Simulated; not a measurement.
# Y2Te3 at 3 levels of theory: results, times and hardware

The system is a crystal of composition Y2Te3. A run at the r²SCAN level (5 atoms, 10×10×4 k mesh) took 19 s, on 1 thread of an AMD EPYC 9R45 (Zen 5), building on an earlier run. Every run below took under five minutes.

Cell: 5 atoms, space group P-4m2, edges of 4.244, 4.244 and 8.786 Å, angles of 90°, 31.65 Å³ per atom. Single points, computed with an electronic-structure code. Settings: a 10×10×4 k mesh; no spin polarisation. Hardware for each run: 1 thread of an AMD EPYC 9R45 (Zen 5).

| Method | Basis | Gap (eV) | Pressure (GPa) | Largest force (eV/Å) | Wall time | Notes |
| --- | --- | --- | --- | --- | --- | --- |
| PBE | PAW, 420 eV | none | 0.0 | 0.003 | 69 s | also forces, stress, bands on a path, DOS, Bader charges and populations |
| PBEsol | PAW, 420 eV | none | −2.5 | 0.030 | 68 s | also forces, stress, bands on a path, DOS, Bader charges, populations and fields on a grid |
| r²SCAN | PAW, 500 eV | 0.23 | – | – | 19 s | started from an earlier run; also analysis of states |

No ratio to PBE is drawn for r²SCAN, since the runs differ in settings.

The r²SCAN run was launched with `dft run input.yaml --threads 1 --pin off --max-ram 2560MiB --backend cpu --events-out ev --progress --plain --runs-dir out`.

Times are wall-clock times, each measured once on a shared host, where other jobs can slow it. The program was a development build of December 2026, and later builds may differ in speed. Gaps are read on the k mesh, which can miss the band edges. Results belong to these settings; their convergence is not shown here.
